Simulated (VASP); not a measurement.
NaScF2 at 2 levels of theory: results, times and hardware

The system is a crystal of composition NaScF2. A run at the r²SCAN level (4 atoms, 10×10×10 k mesh) needed 9.3 min in VASP, with 1 MPI rank on an AMD EPYC (Zen 5). Every run below took under ten minutes.

Cell: 4 atoms, space group R-3m, edges of 3.437, 3.437 and 5.957 Å, angles of 73.2°, 90° and 60°, 14.36 Å³ per atom. Single point with forces and stress, run with VASP 6.6.1. Settings: plane waves to 600 eV with PAW (F, Na_pv, Sc_sv); a 9×9×9 k mesh; no spin polarisation. PBE took 88 s with 1 MPI rank on an Intel Xeon. Result: no gap, pressure 3.2 GPa, largest force 0.043 eV/Å.

Another cell: 4 atoms, space group R-3m, edges of 3.250, 3.250 and 5.875 Å, angles of 106.1°, 90° and 120°, 12.74 Å³ per atom. Single point with forces, stress and fields on a grid, computed with VASP 6.6.1. Settings: plane waves to 660 eV with PAW (F, Na_pv, Sc_sv); a 10×10×10 k mesh; no spin polarisation. r²SCAN took 9.3 min with 1 MPI rank on an AMD EPYC (Zen 5). Result: no gap, pressure 9.2 GPa, largest force 0.820 eV/Å.

The forces show that the atoms are well away from equilibrium. The time of r²SCAN includes a first step with PBE, which took 2.2 min.

Each step of the r²SCAN run was launched with:
    mpirun -np 1 vasp_std > vasp.out

Each time is the wall time of a single run on a host shared with other jobs, which makes it rough. Results belong to these settings; their convergence is not shown here.
